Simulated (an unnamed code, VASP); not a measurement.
SnTeS at 3 levels of theory: results, times and hardware

The system is a slab of composition SnTeS. A run at the HSE06 level (3 atoms, 6×6×1 k mesh) took 2.3 min in the unnamed code, on 4 threads of an Arm Neoverse V2.

Cell: 3 atoms, edges of 3.897, 3.897 and 30.149 Å, angles of 90°, 90° and 120°. Single points, computed with the unnamed code. Settings: no spin polarisation.

Method  Basis        k mesh   Gap (eV)  Largest force (eV/Å)  Wall time  Hardware                                            Notes
PBE     PAW, 420 eV  6×6×1    none      0.556                 2.1 s      4 threads, Arm Neoverse V2                          also forces and stress
r²SCAN  PAW, 500 eV  6×6×1    none      –                     60 s       1 × NVIDIA H100 + 2 threads, AMD EPYC 7R13 (Zen 3)  also bands on a path and Wannier functions
r²SCAN  PAW, 500 eV  12×12×1  none      0.002                 15 s       4 threads, Arm Neoverse V2                          also forces, stress, bands on a path and fields on a grid
HSE06   PAW, 420 eV  6×6×1    0.15      0.349                 2.3 min    4 threads, Arm Neoverse V2                          also forces and stress

With matching settings and hardware, HSE06 took about 65 times as long as PBE. No ratio to PBE is drawn for r²SCAN (GPU) or r²SCAN (CPU), since the runs differ in hardware or settings. HSE06 gives a gap of 0.15 eV where PBE gives none. A busy host probably lengthened the run of r²SCAN (GPU).

The cell is the same as above. Single points with forces and stress, computed with VASP 6.6.1. Settings: plane waves to 520 eV with PAW (S, Sn_d, Te); no spin polarisation. Each run used 1 MPI rank on an Intel Xeon Platinum 8259CL (Cascade Lake).

Method  k mesh   Gap (eV)  Largest force (eV/Å)
PBE     12×12×1  none      0.470
r²SCAN  12×12×1  none      0.019
HSE06   6×6×1    0.15      0.380

Another structure of this composition, at the start: 3 atoms, edges of 3.645, 3.645 and 30.622 Å, angles of 90°, 90° and 120°. Relaxation of the atoms and part of the cell, computed with the unnamed code. Further output: fields on a grid. Settings: plane waves to 500 eV with PAW; a 12×12×1 k mesh; no spin polarisation. r²SCAN took 50 s on 4 threads of an Intel Xeon Platinum 8488C (Sapphire Rapids). Result: no gap.

The HSE06 (unnamed code) run was launched with:
    dft run input.yaml --threads 4 --pin off --max-ram 4608MiB --backend cpu --events-out ev --progress --plain --runs-dir out

Each time is the wall time of a single run on a host shared with other jobs, which makes it rough. Other jobs may have used the GPU too. The times of the unnamed code are those of a development build of December 2026. Gaps lie between the cell's highest filled and lowest empty level on the k mesh. Results belong to these settings; their convergence is not shown here.
